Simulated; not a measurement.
# What MP2 and CCSD(T) cost for C3H5GeNO2

C3H5GeNO2 (SMILES [GeH3][O]c1ncco1) has 12 atoms, and is taken here as neutral and with spin multiplicity 3, which need not be its ground state. A run at the CCSD(T)/def2-SVP level (141 basis functions) finished in 3.1 min, on 4 threads of an Arm Neoverse V1.

Neighbour distances include: Ge–O 1.85 Å, C–O 1.30 to 1.40 Å, C–N 1.31 to 1.35 Å, C–C 1.53 Å. Single points, computed with an electronic-structure code. Settings: unrestricted. Each one ran with 4 threads of an Arm Neoverse V1.
- MP2 (def2-TZVPP, 304 functions; 15 frozen orbitals): 17 s; energy −2397.41616 hartree, correlation energy −1.32578 hartree
- CCSD(T) (def2-SVP, 141 functions; 15 frozen orbitals): 3.1 min; energy −2396.61443 hartree, correlation energy −1.16698 hartree

No cost ratio is given, since the runs differ in settings.

The CCSD(T)/def2-SVP run was launched with `dft run input.yaml --threads 4 --pin off --max-ram 7830MiB --events-out events.jsonl --progress --plain --runs-dir runs`.

Each time is the wall time of a single run on a host shared with other jobs, which makes it rough. The times of the program are those of a development build of December 2026. Unless noted, its times include a search for a lower state from other starts. Results belong to these settings; their convergence is not shown here.
